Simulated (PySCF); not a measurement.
# C6H7S: results and run times by method

C6H7S (SMILES C#CCC([S-])=CC) has 14 atoms, and is taken here with a charge of −1 and with spin multiplicity 1. A TDDFT calculation at the PBE0/def2-SVPD level (203 basis functions) needed 28 s in PySCF, on 1 thread of an Arm Neoverse V2. Every run below took under a minute.

Neighbour distances: C–S 1.72 Å, C–C 1.20 to 1.53 Å, C–H 1.05 to 1.10 Å. TDDFT calculation with polarisability, run with PySCF 2.14.0 (with in-house routines). Settings: def2-SVPD (203 functions); density fitting. PBE0 (6 singlets and 2 triplets) took 28 s on 1 thread of an Arm Neoverse V2. Result: lowest singlet excitation 3.58 eV, HOMO–LUMO gap 4.37 eV.

Another geometry was used too. Neighbour distances: C–S 1.70 Å, C–C 1.21 to 1.52 Å, C–H 1.07 to 1.10 Å. Single point, computed with PySCF 2.14.0 (with in-house routines). Settings: ma-def2-SVP (165 functions); density fitting. CAM-B3LYP-D3(BJ) took 22 s on 1 thread of an Intel Xeon at 2.5 GHz. Result: energy −630.59571 hartree, HOMO–LUMO gap 4.98 eV.

Times are wall-clock times, each measured once on a shared host, where other jobs can slow it. Results belong to these settings; their convergence is not shown here.
